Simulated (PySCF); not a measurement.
# What ωB97X-D and PBE0 cost for C6H15GaO

C6H15GaO (SMILES CCC1CC[O+]([GaH3-])C1) has 23 atoms, and is taken here as neutral and with spin multiplicity 1. An NMR calculation at the PBE0/pcSseg-1 level (235 basis functions) finished in 73 s in PySCF, on 1 thread of an Arm Neoverse V2. Every run below took under five minutes.

Neighbour distances include: Ga–O 2.12 Å, C–O 1.43 Å, C–C 1.52 to 1.55 Å, Ga–H 1.58 to 1.59 Å. NMR calculations, computed with PySCF 2.14.0 (with in-house routines). Settings: pcSseg-1 (235 functions); density fitting. Each one ran with 1 thread of an Arm Neoverse V2.
- PBE0 (also field gradients and fields on a grid): 73 s; mean C shielding 139.5 ppm, mean H shielding 28.58 ppm, HOMO–LUMO gap 7.79 eV
- ωB97X-D: 79 s; mean C shielding 139.9 ppm, mean H shielding 28.72 ppm, HOMO–LUMO gap 11.38 eV

No ratio is drawn from the two times, since the runs differ in settings.

Each time is the wall time of a single run on a host shared with other jobs, which makes it rough. Results belong to these settings; their convergence is not shown here.
